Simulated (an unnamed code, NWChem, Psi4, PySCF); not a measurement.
How long does CCSD(T) take for CsI?

CsI has 2 atoms, and is taken here with a charge of +1 and with spin multiplicity 2. A run at the CCSD(T)/def2-TZVP level (79 basis functions) took 30 s in the unnamed code, on 1 thread of an Arm Neoverse V1.

Neighbour distances: Cs–I 3.32 Å. Single points, run with the unnamed code. Settings: def2-TZVP (79 functions); unrestricted; core potential. Each one ran with 1 thread of an Arm Neoverse V1.

Method    Energy (hartree)  Correlation energy (hartree)  Wall time  Notes
PBE       −317.66410        –                             31 s
SVWN5     −317.18366        –                             15 s
r²SCAN    −317.80067        –                             2.0 min
HF        −316.37453        –                             6.3 s
B3LYP     −317.77516        –                             52 s
HSE06     −317.68387        –                             67 s
PBE0      −317.68701        –                             41 s
PBE-QIDH  −317.47472        –                             51 s       4 frozen orbitals
MP2       −316.94113        −0.56661                      8.4 s      4 frozen orbitals
RPA@PBE   −317.10368        −0.74105                      53 s       4 frozen orbitals
CCSD(T)   −316.93341        −0.55888                      30 s       4 frozen orbitals

No ratio to PBE is drawn for the higher levels, because of different settings or searches for a lower state. MP2 gives 101 % of the correlation energy of CCSD(T).

The geometry is the same as above. Single points, computed with Psi4 1.11. Settings: def2-TZVP (79 functions); unrestricted; core potential.

Method   Energy (hartree)  Correlation energy (hartree)  Notes
revPBE   −317.74590        –
r²SCAN   −317.80048        –
HF       −316.37453        –
ωB97M-V  −317.59133        –
B2PLYP   −317.42783        –                             4 frozen orbitals; density fitting for correlation
MP2      −316.94113        −0.56661                      4 frozen orbitals
MP3      −316.91692        −0.54240                      4 frozen orbitals
CCSD     −316.92490        −0.55038                      4 frozen orbitals

MP2 gives 103 % of the correlation energy of CCSD.

The geometry is the same as above. Single points, computed with NWChem 7.3.0. Settings: def2-TZVP (79 functions); unrestricted; core potential.

Method  Energy (hartree)  Correlation energy (hartree)  Notes
PBE     −317.66410        –
r²SCAN  −317.79591        –
HF      −316.36919        –
PBE0    −317.68104        –
B2PLYP  −317.42268        –                             4 frozen orbitals
MP2     −316.93617        −0.56697                      4 frozen orbitals
MP3     −316.91195        −0.54275                      4 frozen orbitals

The geometry is the same as above. Single points, computed with PySCF 2.14.0. Settings: def2-TZVP (79 functions); unrestricted; core potential. Each one ran with 1 thread of an AMD EPYC 7R43 (Zen 3).

Method   Energy (hartree)  Correlation energy (hartree)  Notes
PBE      −317.66409        –
r²SCAN   −317.80067        –
B3LYP    −317.77516        –
B2PLYP   −317.42782        –                             4 frozen orbitals
CCSD(T)  −316.92867        −0.55947                      4 frozen orbitals

The CCSD(T) (unnamed code) run was launched with:
    dft run molecule.yaml --threads 1 --pin off --max-ram 3480MiB --events-out events.jsonl --progress --plain --runs-dir runs

Times are wall-clock times, each measured once on a host shared with other jobs, which makes it rough. The times of the unnamed code are those of a development build of December 2026. Unless noted, its times include a search for a lower state from other starts. Results belong to these settings; their convergence is not shown here.
